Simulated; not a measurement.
# The cost of calculations on FeCo3Al4

The system is a crystal of composition FeCo3Al4. A run at the r²SCAN level (8 atoms, 8×8×14 k mesh) finished in 84 s, on 4 threads of an Intel Xeon Platinum 8259CL (Cascade Lake).

Cell: 8 atoms, space group P4/mmm, edges of 5.708, 5.708 and 2.857 Å, angles of 90°, 11.64 Å³ per atom. Single points with forces and stress, computed with an electronic-structure code. Settings: no spin polarisation. Hardware for each run: 4 threads of an Intel Xeon Platinum 8259CL (Cascade Lake).

| Method | Basis | k mesh | Gap (eV) | Pressure (GPa) | Largest force (eV/Å) | Wall time | Notes |
| --- | --- | --- | --- | --- | --- | --- | --- |
| PBE | PAW, 420 eV | 4×4×6 | none | −0.1 | 0.025 | 2.4 s |  |
| r²SCAN | PAW, 500 eV | 8×8×14 | none | −5.5 | 0.143 | 84 s | also bands on a path, DOS, Bader charges and populations |

No ratio is drawn from the two times, since the runs differ in settings.

The r²SCAN run was launched with `dft run input.yaml --threads 4 --pin off --max-ram 8192MiB --backend cpu --events-out ev --progress --plain --runs-dir out`.

Each time is the wall time of a single run on a shared host, where other jobs can slow it. The times of the program are those of a development build of December 2026. The results hold for the settings shown, and need not be converged.
